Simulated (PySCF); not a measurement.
The cost of calculations on C9H8O

C9H8O (SMILES C=CC(=O)c1ccccc1) has 18 atoms, and is taken here as neutral and with spin multiplicity 1. A run at the PBE0/def2-SVP level (180 basis functions) took 13 s in PySCF, on 1 thread of an Arm Neoverse V1. Every run below took under a minute.

Neighbour distances: C–O 1.22 Å, C–C 1.33 to 1.49 Å, C–H 1.08 Å. NMR calculation with field gradients, run with PySCF 2.14.0 (with in-house routines). Settings: pcSseg-1 (210 functions); density fitting; continuum solvent, chloroform. mPW1PW91 took 34 s on 1 thread of an Arm Neoverse V1. Result: mean C shielding 41.1 ppm, mean H shielding 24.04 ppm, HOMO–LUMO gap 5.39 eV.

The geometry is the same as above. Single point, run with PySCF 2.14.0 (with in-house routines). Settings: def2-SVP (180 functions); density fitting; continuum solvent, chloroform. PBE0 took 13 s on 1 thread of an Arm Neoverse V1. Result: energy −422.17623 hartree, HOMO–LUMO gap 5.38 eV, dipole 3.41 D.

Each time is the wall time of a single run on a shared host, where other jobs can slow it. The results hold for the settings shown, and need not be converged.
